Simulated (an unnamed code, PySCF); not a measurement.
# Timings for C2H7B4F: B3LYP and PBE0

C2H7B4F has 14 atoms, and is taken here as neutral and with spin multiplicity 1. An NMR calculation at the PBE0/pcSseg-1 level (154 basis functions) needed 13 s in PySCF, on 1 thread of an Intel Xeon 6975P-C (Granite Rapids).

Neighbour distances at the start include: B–F 1.34 Å, C–C 1.42 Å, B–C 1.52 to 1.76 Å, B–B 1.68 to 1.87 Å. Geometry optimisation, computed with the unnamed code. Settings: def2-SVP (133 functions); no search from other starts; B3LYP-D4. Result: energy −279.54280 hartree, HOMO–LUMO gap 6.79 eV, dipole 1.98 D.

Another geometry was used too. Neighbour distances include: B–F 1.34 Å, C–C 1.42 Å, B–C 1.52 to 1.76 Å, B–B 1.68 to 1.86 Å. NMR calculation, run with PySCF 2.14.0 (with in-house routines). Settings: pcSseg-1 (154 functions); density fitting; continuum solvent, water. PBE0 took 13 s on 1 thread of an Intel Xeon 6975P-C (Granite Rapids). Result: mean C shielding 58.7 ppm, mean H shielding 28.69 ppm, HOMO–LUMO gap 7.18 eV.

The B3LYP-D4/def2-SVP run was launched with `dft run in.yaml --threads 4 --pin off --events-out ev --progress --plain --max-ram 4787MiB`.

Each time is the wall time of a single run on a host shared with other jobs, which makes it rough. Results belong to these settings; their convergence is not shown here.
